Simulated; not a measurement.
# What PBE and PBE0 cost for SiH2S2Cl2

SiH2S2Cl2 has 7 atoms, and is taken here with a charge of +1 and with spin multiplicity 2. A run at the PBE0-D4/def2-TZVP level (197 basis functions) took 7.0 s, on 4 threads of an Arm Neoverse V2, building on an earlier run. Every run below took under a minute.

Neighbour distances: Si–Cl 2.08 Å, Si–S 2.14 Å, S–H 1.36 Å. Single points, run with an electronic-structure code. Settings: def2-TZVP (197 functions); unrestricted; no search from other starts; started from an earlier run. Each one ran with 4 threads of an Arm Neoverse V2.

| Method | Energy (hartree) | Wall time |
| --- | --- | --- |
| PBE-D4 | −2006.51108 | 3.7 s |
| r²SCAN-D4 | −2007.22309 | 11 s |
| PBE0-D4 | −2006.65912 | 7.0 s |

No ratio to PBE-D4 is drawn for r²SCAN-D4 or PBE0-D4, because of a start from an earlier run.

The PBE0-D4 run was launched with `dft run in.yaml --threads 4 --pin off --events-out ev --progress --plain --max-ram 3916MiB`.

Each time is the wall time of a single run on a shared host, where other jobs can slow it. The program was a development build of December 2026, and later builds may differ in speed. The results hold for the settings shown, and need not be converged.
